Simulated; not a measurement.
What PBE and r²SCAN cost for LiRhCd2

The system is a crystal of composition LiRhCd2. A relaxation of cell and atoms at the r²SCAN level (4 atoms, 12×12×12 k mesh) finished in 90 s, on 1 thread of an Arm Neoverse V2.

Starting cell: 4 atoms, space group Fm-3m, edges of 4.550 Å, angles of 60°, 16.65 Å³ per atom. Relaxations of cell and atoms, computed with an electronic-structure code. Settings: a 12×12×12 k mesh; no spin polarisation.

Method  Basis        Relaxed volume (Å³/atom)  Gap (eV)  Wall time  Hardware
PBE     PAW, 420 eV  17.07                     none      38 s       1 thread, Arm Neoverse V1
r²SCAN  PAW, 500 eV  16.53                     none      90 s       1 thread, Arm Neoverse V2

No cost ratio is given, since the runs differ in hardware and settings.

The r²SCAN run was launched with:
    dft run input.yaml --threads 1 --pin off --max-ram 2560MiB --backend cpu --events-out ev --progress --plain --runs-dir out

Each time is the wall time of a single run on a shared host, where other jobs can slow it. The times of the program are those of a development build of December 2026. The results hold for the settings shown, and need not be converged.
